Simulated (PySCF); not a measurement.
# C6H7Cl at 2 levels of theory: results, times and hardware

C6H7Cl (SMILES ClC1=CCC=CC1) has 14 atoms, and is taken here as neutral and with spin multiplicity 1. An NMR calculation at the B3LYP/6-31++G** level (172 basis functions) finished in 33 s in PySCF, on 1 thread of an Arm Neoverse N1.

Neighbour distances: C–Cl 1.74 Å, C–C 1.32 to 1.50 Å, C–H 1.08 to 1.10 Å. NMR calculations, computed with PySCF 2.14.0 (with in-house routines). Settings: density fitting.

| Method | Basis | Mean C shielding (ppm) | Mean H shielding (ppm) | HOMO–LUMO gap (eV) | Wall time | Hardware | Notes |
| --- | --- | --- | --- | --- | --- | --- | --- |
| B3LYP | 6-31++G** (172 functions) | 100.4 | 27.52 | 6.33 | 33 s | 1 thread, Arm Neoverse N1 | continuum solvent, chloroform |
| PBE0 | ANO-RCC-VDZP (137 functions) | 93.1 | 27.49 | 7.02 | 27 s | 1 thread, Arm Neoverse V1 |  |

No ratio is drawn from the two times, since the runs differ in hardware and settings.

Each time is the wall time of a single run on a shared host, where other jobs can slow it. Results belong to these settings; their convergence is not shown here.
